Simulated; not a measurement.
How long does CCSD(T) take for C2H12AlNSi?

C2H12AlNSi (SMILES [CH3][AlH-]([CH3])[NH2+][SiH3]) has 17 atoms, and is taken here as neutral and with spin multiplicity 1. A run at the CCSD(T)/def2-TZVPP level (345 basis functions) took 30 min, on 4 threads of an Arm Neoverse V2.

Neighbour distances include: Si–N 1.78 Å, Al–N 2.09 Å, Al–C 1.98 Å, Si–H 1.48 to 1.49 Å. Single points, computed with an electronic-structure code. Hardware for each run: 4 threads of an Arm Neoverse V2.

Method     Basis                       Energy (hartree)  Correlation energy (hartree)  HOMO–LUMO gap (eV)  Dipole (D)  Wall time  Notes
LDA        def2-TZVPP (345 functions)  −666.72859        –                             4.20                –           2.6 s
BLYP-D4    def2-TZVPP (345 functions)  −670.16564        –                             4.24                –           4.4 s
B97M-V     def2-TZVPP (345 functions)  −670.09231        –                             4.76                –           18 s
r²SCAN-D4  def2-TZVPP (345 functions)  −670.09059        –                             4.99                4.50        9.5 s      also forces
HF         def2-TZVP (239 functions)   −668.13950        –                             –                   –           1.4 s
HSE06-D4   def2-TZVPP (345 functions)  −669.80397        –                             5.61                –           7.5 s
LC-ωPBE    def2-TZVPP (345 functions)  −669.97917        –                             11.29               –           5.5 s
PBE0-D4    def2-TZVPP (345 functions)  −669.82657        –                             6.39                –           7.0 s
PBE-QIDH   def2-TZVPP (345 functions)  −669.63060        –                             –                   –           13 s       13 frozen orbitals
MP2        def2-QZVPP (671 functions)  −669.03228        −0.86479                      –                   –           63 s       13 frozen orbitals
RPA@PBE    def2-TZVPP (345 functions)  −669.52454        −1.44042                      –                   –           13 s       13 frozen orbitals
CCSD(T)    def2-TZVPP (345 functions)  −669.05724        −0.91308                      –                   –           30 min     13 frozen orbitals

On like hardware and at like settings, PBE-QIDH/def2-TZVPP took about 5.1 times as long as LDA/def2-TZVPP, RPA@PBE/def2-TZVPP about 5.1 times and CCSD(T)/def2-TZVPP about 710 times. No ratio to LDA/def2-TZVPP is drawn for r²SCAN-D4/def2-TZVPP or MP2/def2-QZVPP, since the runs differ in settings.

The CCSD(T)/def2-TZVPP run was launched with:
    dft run in.yaml --threads 4 --pin off --events-out ev --progress --plain --max-ram 11315MiB

Times are wall-clock times, each measured once on a shared host, where other jobs can slow it. The program was a development build of December 2026, and later builds may differ in speed. Unless noted, its times include a search for a lower state from other starts. The results hold for the settings shown, and need not be converged.
